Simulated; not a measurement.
# Timings for CH3AlBNO: LDA, CCSD(T) and more

CH3AlBNO has 8 atoms, and is taken here as neutral and with spin multiplicity 1. A run at the CCSD(T)/def2-TZVPP level (208 basis functions) took 87 s, on 2 threads of an Arm Neoverse V1. Every run below took under five minutes.

Neighbour distances include: Al–O 1.76 Å, Al–C 1.99 Å, Al–B 2.32 Å, C–N 1.26 Å. Single points, run with an electronic-structure code. Each run used 2 threads of an Arm Neoverse V1.

| Method | Basis | Energy (hartree) | Correlation energy (hartree) | HOMO–LUMO gap (eV) | Dipole (D) | Wall time | Notes |
| --- | --- | --- | --- | --- | --- | --- | --- |
| LDA | def2-TZVPP (208 functions) | −434.60844 | – | 1.77 | – | 1.5 s |  |
| BLYP-D4 | def2-TZVPP (208 functions) | −437.25254 | – | 1.97 | – | 2.7 s |  |
| B97M-V | def2-TZVPP (208 functions) | −437.20585 | – | 2.40 | – | 13 s |  |
| r²SCAN-D4 | def2-TZVPP (208 functions) | −437.14699 | – | 2.22 | 2.77 | 6.5 s | also forces |
| CAM-B3LYP-D4 | def2-TZVPP (208 functions) | −437.20421 | – | 6.43 | – | 3.9 s |  |
| HSE06-D4 | def2-TZVPP (208 functions) | −436.92498 | – | 3.25 | – | 3.7 s |  |
| PBE0-D4 | def2-TZVPP (208 functions) | −436.94098 | – | 4.02 | – | 3.5 s |  |
| B2PLYP | def2-TZVPP (208 functions) | −437.01795 | – | – | – | 7.0 s | 9 frozen orbitals |
| MP2 | def2-QZVPP (388 functions) | −436.46664 | −0.80485 | – | – | 26 s | 9 frozen orbitals |
| RPA@PBE | def2-TZVPP (208 functions) | −436.80004 | −1.21443 | – | – | 10 s | 9 frozen orbitals |
| CCSD(T) | def2-TZVPP (208 functions) | −436.45532 | −0.80965 | – | – | 87 s | 9 frozen orbitals |

On like hardware and at like settings, B2PLYP/def2-TZVPP took about 4.7 times as long as LDA/def2-TZVPP, RPA@PBE/def2-TZVPP about 6.7 times and CCSD(T)/def2-TZVPP about 58 times. No ratio to LDA/def2-TZVPP is drawn for r²SCAN-D4/def2-TZVPP or MP2/def2-QZVPP, since the runs differ in settings.

The CCSD(T)/def2-TZVPP run was launched with `dft run in.yaml --threads 2 --pin off --events-out ev --progress --plain --max-ram 4352MiB`.

Each time is the wall time of a single run on a shared host, where other jobs can slow it. The program was a development build of December 2026, and later builds may differ in speed. Unless noted, its times include a search for a lower state from other starts. Results belong to these settings; their convergence is not shown here.
